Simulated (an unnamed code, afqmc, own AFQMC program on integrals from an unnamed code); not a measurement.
# HfHSeF2: results and run times by method

HfHSeF2 has 5 atoms, and is taken here as neutral and with spin multiplicity 4, which need not be its ground state. A run at the AFQMC/CISD/def2-TZVP level (156 basis functions) finished in afqmc, on one NVIDIA H100 GPU and 4 threads of an AMD EPYC 7R13 (Zen 3), building on an earlier run.

Neighbour distances: Hf–Se 2.75 Å, Hf–F 1.92 Å, Se–H 1.54 Å. Single points, run with the unnamed code. Settings: unrestricted; core potential.

| Method | Basis | Energy (hartree) | Correlation energy (hartree) | Wall time | Hardware | Notes |
| --- | --- | --- | --- | --- | --- | --- |
| PBE | def2-TZVP (156 functions) | −2649.48869 | – | 5.5 s | 2 threads, AMD EPYC 7R13 (Zen 3) |  |
| r²SCAN | def2-TZVP (156 functions) | −2649.94938 | – | 12 s | 2 threads, AMD EPYC 7R13 (Zen 3) |  |
| B3LYP | def2-TZVP (156 functions) | −2650.06686 | – | 6.5 s | 2 threads, AMD EPYC 7R13 (Zen 3) |  |
| PBE0 | def2-TZVP (156 functions) | −2649.52441 | – | 7.0 s | 2 threads, AMD EPYC 7R13 (Zen 3) |  |
| ωB97M-V | def2-TZVP (156 functions) | −2649.74174 | – | 47 s | 2 threads, AMD EPYC 7R13 (Zen 3) |  |
| B2PLYP | def2-TZVP (156 functions) | −2649.31936 | – | 12 s | 2 threads, AMD EPYC 7R13 (Zen 3) | 20 frozen orbitals |
| CCSD(T) | def2-TZVPP (180 functions) | −2647.74611 | −0.77314 | 17 s | 1 × NVIDIA H100 + 2 threads, AMD EPYC 7R13 (Zen 3) | 20 frozen orbitals |
| CCSD(T) | def2-QZVPP (314 functions) | −2647.86806 | −0.83745 | 25 s | 1 × NVIDIA H100 + 2 threads, AMD EPYC 7R13 (Zen 3) | 20 frozen orbitals |

No ratio to PBE/def2-TZVP is drawn for the higher levels, because of different hardware or settings or searches for a lower state.

The geometry is the same as above. Single point, computed with afqmc (an in-house AFQMC program). Settings: def2-TZVP (156 functions); unrestricted; 25 correlated electrons; integrals made beforehand; AFQMC/CISD (phaseless, with the CISD trial state; statistical error 0.43 millihartree). Result: energy −2647.73049 hartree.

Neighbour distances at the start: Hf–Se 2.44 Å, Hf–F 1.85 Å, Se–H 1.44 Å. Geometry optimisation, run with the unnamed code. Settings: def2-SVP (97 functions); unrestricted; core potential. PBE0 took 20 s on one NVIDIA H100 GPU and 2 threads of an AMD EPYC 7R13 (Zen 3). Result: energy −2648.97351 hartree, dipole 3.54 D.

The AFQMC/CISD/def2-TZVP run was launched with `afqmc ham --method phaseless --trial cisd --walkers 400 --populations 10 --least-time 60 --time-step 0.005 --steps-per-block 50 --equilibration-blocks 40 --max-blocks 4000 --target-error 0.0003 --factor-cut 1e-05 --start spin_pure --seed 3482 --release-times 0.24,0.48,0.8,1.2 --release-step 0.04 --release-every 5 --taylor-order 6`.

Each time is the wall time of a single run on a shared host, where other jobs can slow it. Other jobs may have used the GPU too. The unnamed code was a development build of December 2026, and later builds may differ in speed. Unless noted, its times include a search for a lower state from other starts. The results hold for the settings shown, and need not be converged.
